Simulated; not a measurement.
# HfN2H6SClF: results and run times by method

HfN2H6SClF has 12 atoms, and is taken here as neutral and with spin multiplicity 1. A geometry optimisation at the B3LYP-D4/def2-SVP level (140 basis functions) finished in 2.1 min, on 4 threads of an Intel Xeon Platinum 8488C (Sapphire Rapids). Every run below took under five minutes.

Neighbour distances at the start include: Hf–Cl 2.38 Å, Hf–F 1.92 Å, Hf–N 2.02 to 2.16 Å, S–H 1.35 to 1.39 Å. No bond of normal length joins HfN2H4ClF and H2S, which come within 2.26 Å. Geometry optimisation, run with an electronic-structure code. Settings: def2-SVP (140 functions); core potential. B3LYP-D4 took 2.1 min on 4 threads of an Intel Xeon Platinum 8488C (Sapphire Rapids). Result: energy −1119.26222 hartree, dipole 1.62 D.

Neighbour distances at the start include: Hf–Cl 2.49 Å, Hf–F 1.92 Å, Hf–N 2.01 Å, S–H 1.35 to 1.38 Å. No bond of normal length joins HfN2H4ClF and H2S, which come within 2.57 Å. Geometry optimisation, computed with an electronic-structure code. Settings: def2-SVP (140 functions); core potential. PBE0-D4 took 36 s on 4 threads of an Arm Neoverse V2. Result: energy −1118.67436 hartree, dipole 1.48 D.

The B3LYP-D4 run was launched with `dft run input.yaml --threads 4 --pin off --max-ram 5120MiB --backend cpu --events-out ev --progress --plain --runs-dir out`.

Each time is the wall time of a single run on a host shared with other jobs, which makes it rough. The times of the program are those of a development build of December 2026. Unless noted, its times include a search for a lower state from other starts. Results belong to these settings; their convergence is not shown here.
